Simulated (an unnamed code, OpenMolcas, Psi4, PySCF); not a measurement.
# CH2FNSi at 18 levels of theory: results, times and hardware

CH2FNSi (SMILES FC1=N[SiH2]1) has 6 atoms, and is taken here as neutral and with spin multiplicity 1. A run at the CCSD(T)/def2-TZVPP level (163 basis functions) finished in 21 s in the unnamed code, on 2 threads of an AMD EPYC 7R32.

Neighbour distances include: Si–N 1.80 Å, Si–C 1.77 Å, C–F 1.31 Å, C–N 1.26 Å. Single points, computed with the unnamed code. Each run used 2 threads of an AMD EPYC 7R32.

| Method | Basis | Energy (hartree) | Correlation energy (hartree) | HOMO–LUMO gap (eV) | Dipole (D) | Wall time | Notes |
| --- | --- | --- | --- | --- | --- | --- | --- |
| LDA | def2-TZVPP (163 functions) | −480.83987 | – | 4.29 | – | 0.75 s |  |
| revPBE-D4 | def2-TZVPP (163 functions) | −483.32232 | – | 4.35 | – | 1.2 s |  |
| B97M-V | def2-TZVPP (163 functions) | −483.30792 | – | 4.82 | – | 4.6 s |  |
| r²SCAN-D4 | def2-TZVPP (163 functions) | −483.30720 | – | 4.83 | 2.54 | 2.8 s | also forces |
| CAM-B3LYP-D4 | def2-TZVPP (163 functions) | −483.36667 | – | 8.80 | – | 2.0 s |  |
| HSE06-D4 | def2-TZVPP (163 functions) | −483.08627 | – | 5.67 | – | 1.9 s |  |
| PBE0-D4 | def2-TZVPP (163 functions) | −483.10154 | – | 6.44 | – | 1.6 s |  |
| B2PLYP | def2-TZVPP (163 functions) | −483.17894 | – | – | – | 3.2 s | 8 frozen orbitals |
| MP2 | def2-QZVPP (301 functions) | −482.66412 | −0.76598 | – | – | 8.5 s | 8 frozen orbitals |
| RPA@PBE | def2-TZVPP (163 functions) | −482.95108 | −1.12489 | – | – | 2.7 s | 8 frozen orbitals |
| CCSD(T) | def2-TZVPP (163 functions) | −482.63833 | −0.75797 | – | – | 21 s | 8 frozen orbitals |

With matching settings and hardware, B2PLYP/def2-TZVPP took about 2.5 times as long as revPBE-D4/def2-TZVPP, RPA@PBE/def2-TZVPP about 2.1 times and CCSD(T)/def2-TZVPP about 16 times. No ratio to revPBE-D4/def2-TZVPP is drawn for r²SCAN-D4/def2-TZVPP or MP2/def2-QZVPP, since the runs differ in settings.

Neighbour distances include: Si–N 1.80 Å, Si–C 1.77 Å, C–F 1.31 Å, C–N 1.26 Å. Single points, computed with Psi4 1.11. Settings: 6-311+G** (108 functions).

| Method | Energy (hartree) | Correlation energy (hartree) | HOMO–LUMO gap (eV) | Dipole (D) | Hardware | Notes |
| --- | --- | --- | --- | --- | --- | --- |
| SVWN5 | −480.82301 | – | 4.33 | 2.80 | 1 thread, Intel Xeon 6975P-C (Granite Rapids) |  |
| r²SCAN | −483.27430 | – | 4.86 | 2.80 | 1 thread, Intel Xeon 6975P-C (Granite Rapids) |  |
| HF | −481.84177 | – | 11.86 | 3.72 | 1 thread, Intel Xeon 6975P-C (Granite Rapids) | also forces |
| PBE0 | −483.06600 | – | 6.40 | 3.00 | 1 thread, Intel Xeon 6975P-C (Granite Rapids) |  |
| B2PLYP | −483.11385 | – | – | – | 1 thread, Intel Xeon Platinum 8488C (Sapphire Rapids) | 8 frozen orbitals; density fitting for correlation |
| MP2 | −482.44845 | −0.60668 | – | – | 1 thread, Intel Xeon 6975P-C (Granite Rapids) | 8 frozen orbitals |
| MP3 | −482.45416 | −0.61239 | – | – | 1 thread, Intel Xeon 6975P-C (Granite Rapids) | 8 frozen orbitals |
| CCSD(T) | −482.49124 | −0.64947 | – | – | 1 thread, Intel Xeon 6975P-C (Granite Rapids) | 8 frozen orbitals |

MP2 gives 93 % of the correlation energy of CCSD(T).

The geometry is the same as just above. Single points, run with PySCF 2.14.0. Settings: 6-311+G** (108 functions).

| Method | Energy (hartree) | Correlation energy (hartree) | HOMO–LUMO gap (eV) | Dipole (D) | Hardware | Notes |
| --- | --- | --- | --- | --- | --- | --- |
| PBE | −483.04490 | – | 4.34 | 2.68 | 1 thread, Arm Neoverse V1 |  |
| r²SCAN | −483.27433 | – | 4.86 | 2.80 | 1 thread, Arm Neoverse V1 |  |
| B3LYP | −483.41483 | – | 5.97 | 3.05 | 1 thread, Arm Neoverse V1 |  |
| B2PLYP | −483.11385 | – | – | – | 1 thread, Arm Neoverse V1 | 8 frozen orbitals |
| MP2 | −482.44845 | −0.60668 | – | – | 1 thread, Intel Xeon at 2.5 GHz (Skylake/Cascade Lake) | 8 frozen orbitals; also forces |
| CCSD(T) | −482.49124 | −0.64947 | – | – | 1 thread, Arm Neoverse V1 | 8 frozen orbitals |

MP2 gives 93 % of the correlation energy of CCSD(T).

The geometry is the same as just above. Single points, run with OpenMolcas 26.06. Settings: 6-311+G** (108 functions). Hardware for each run: 1 thread of an Arm Neoverse V1.

| Method | Energy (hartree) | Correlation energy (hartree) | HOMO–LUMO gap (eV) | Dipole (D) | Notes |
| --- | --- | --- | --- | --- | --- |
| PBE | −483.04490 | – | 4.34 | 2.68 | also forces |
| r²SCAN | −483.27435 | – | 4.86 | 2.80 | also forces |
| HF | −481.84177 | – | 11.86 | 3.72 | also forces |
| B3LYP | −483.41483 | – | 5.97 | 3.05 | also forces |
| B2PLYP | −483.11385 | – | – | – | 8 frozen orbitals |
| MP2 | −482.44845 | −0.60668 | – | – | 8 frozen orbitals |
| CCSD(T) | −482.49124 | −0.64947 | – | – | 8 frozen orbitals; Cholesky decomposition |

The CCSD(T)/def2-TZVPP run was launched with `dft run in.yaml --threads 2 --pin off --events-out ev --progress --plain --max-ram 4352MiB`.

Each time is the wall time of a single run on a shared host, where other jobs can slow it. The times of the unnamed code are those of a development build of December 2026. Unless noted, its times include a search for a lower state from other starts. The results hold for the settings shown, and need not be converged.
